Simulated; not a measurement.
# How long does HSE06 take for Li63GeO32?

The system is a supercell of composition Li63GeO32. A run at the HSE06 level (96 atoms, 1×1×1 shifted k mesh) needed 23 s, on one NVIDIA GB200 GPU and 8 threads of an Arm Neoverse V2. Every run below took under a minute.

Cell: 96 atoms, edges of 9.160 Å, angles of 90°, 8.01 Å³ per atom. Single point with forces, populations and analysis of states, computed with an electronic-structure code. Settings: plane waves to 420 eV with PAW; a 1×1×1 shifted k mesh; spin-polarised; symmetry off. HSE06 took 23 s on one NVIDIA GB200 GPU and 8 threads of an Arm Neoverse V2. Result: gap 1.88 eV, largest force 0.091 eV/Å, net moment 1.00 μB.

Starting cell: 96 atoms, edges of 9.160 Å, angles of 90°, 8.01 Å³ per atom. Its atoms' positions may differ from those above. Relaxation of the atoms, computed with an electronic-structure code. Further output: populations. Settings: plane waves to 420 eV with PAW; a 1×1×1 shifted k mesh; spin-polarised; symmetry off. PBEsol took 8.7 s on one NVIDIA GB200 GPU and 8 threads of an Arm Neoverse V2. Result: gap 0.68 eV, net moment 1.00 μB.

The HSE06 run was launched with `dft run in.yaml --threads 8 --pin off --max-ram 118750MiB --runs-dir r --events-out ev --progress --plain --backend cuda --devices 0, --max-vram 170GiB`.

Times are wall-clock times, each measured once on a shared host, where other jobs can slow it. Other jobs may have used the GPU too. The program was a development build of December 2026, and later builds may differ in speed. With spin, its times can include a search for a lower state. Gaps lie between the cell's highest filled and lowest empty level on the k mesh. Results belong to these settings; their convergence is not shown here.
